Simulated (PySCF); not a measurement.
Timings for C4H5BF2: CAM-B3LYP and PBE0

C4H5BF2 (SMILES C=CC=CB(F)F) has 12 atoms, and is taken here as neutral and with spin multiplicity 1. A TDDFT calculation at the PBE0/def2-SVPD level (186 basis functions) finished in 17 s in PySCF, on 1 thread of an Arm Neoverse V2. Every run below took under five minutes.

Neighbour distances: B–F 1.32 Å, C–C 1.33 to 1.44 Å, B–C 1.54 Å, C–H 1.08 Å. TDDFT calculation with polarisability, computed with PySCF 2.14.0 (with in-house routines). Settings: def2-SVPD (186 functions); density fitting. PBE0 (6 singlets and 2 triplets) took 17 s on 1 thread of an Arm Neoverse V2. Result: lowest singlet excitation 5.17 eV, HOMO–LUMO gap 5.37 eV.

Another geometry was used too. Neighbour distances: B–F 1.32 to 1.33 Å, C–C 1.34 to 1.45 Å, B–C 1.54 Å, C–H 1.09 to 1.10 Å. TDDFT calculation with polarisability, computed with PySCF 2.14.0 (with in-house routines). Settings: def2-SVPD (186 functions); density fitting; continuum solvent, benzene. CAM-B3LYP (6 singlets) took 63 s on 1 thread of an Intel Xeon at 2.5 GHz. Result: lowest singlet excitation 4.98 eV, HOMO–LUMO gap 7.61 eV.

Times are wall-clock times, each measured once on a host shared with other jobs, which makes it rough. The results hold for the settings shown, and need not be converged.
